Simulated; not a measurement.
# How long does CCSD(T) take for CH2AlB?

CH2AlB has 5 atoms, and is taken here as neutral and with spin multiplicity 1. A run at the CCSD(T)/def2-TZVPP level (132 basis functions) took 6.0 s, on 2 threads of an Arm Neoverse V1. Every run below took under ten seconds.

Neighbour distances: Al–B 2.21 Å, B–C 1.39 Å, C–H 1.09 Å. Single points, run with an electronic-structure code. Settings: def2-TZVPP (132 functions). Hardware for each run: 2 threads of an Arm Neoverse V1.
- PBE-D4: 1.2 s; energy −306.27484 hartree
- r²SCAN-D4: 2.0 s; energy −306.42666 hartree
- B3LYP-D4: 1.3 s; energy −306.54241 hartree
- PBE0-D4: 1.2 s; energy −306.30363 hartree, HOMO–LUMO gap 3.19 eV
- ωB97M-V: 4.3 s; energy −306.45983 hartree
- CCSD(T) (7 frozen orbitals): 6.0 s; energy −305.90958 hartree, correlation energy −0.34918 hartree

At the same numerical settings on the same kind of machine, r²SCAN-D4 took about 1.6 times as long as PBE-D4, ωB97M-V about 3.4 times and CCSD(T) about 4.8 times.

The CCSD(T) run was launched with `dft run in.yaml --threads 2 --pin off --events-out ev --progress --plain --max-ram 4352MiB`.

Times are wall-clock times, each measured once on a shared host, where other jobs can slow it. The times of the program are those of a development build of December 2026. Unless noted, its times include a search for a lower state from other starts. The results hold for the settings shown, and need not be converged.
